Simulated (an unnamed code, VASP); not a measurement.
# NaAlTe2 at 2 levels of theory: results, times and hardware

The system is a crystal of composition NaAlTe2. A run at the G₀W₀@PBE level (4 atoms, 4×4×4 k mesh) took 11 min in the unnamed code, on 2 threads of an Arm Neoverse V1.

Cell: 4 atoms, space group R-3m, edges of 7.871 Å, angles of 30.1°, 27.19 Å³ per atom. Single point, computed with the unnamed code. Settings: plane waves to 420 eV with PAW; a 4×4×4 k mesh; no spin polarisation. G₀W₀@PBE (409 empty bands; screening to 140 eV; contour deformation) took 11 min on 2 threads of an Arm Neoverse V1. Result: gap 1.20 eV.

The 1.20 eV of G₀W₀@PBE is a quasiparticle gap; its starting point has 0.46 eV.

The cell is the same as above. Single point with forces, stress and fields on a grid, run with VASP 6.6.1. Settings: plane waves to 500 eV with PAW (Al, Na_pv, Te); a 4×4×4 k mesh; no spin polarisation. PBE result: gap 0.45 eV, pressure 1.0 GPa, largest force 0.028 eV/Å.

The G₀W₀@PBE run was launched with `dft run input.yaml --threads 2 --pin off --max-ram 3686MiB --backend cpu --events-out ev --progress --plain --runs-dir out`.

Times are wall-clock times, each measured once on a shared host, where other jobs can slow it. The unnamed code was a development build of December 2026, and later builds may differ in speed. Gaps are read on the k mesh, which can miss the band edges. The results hold for the settings shown, and need not be converged.
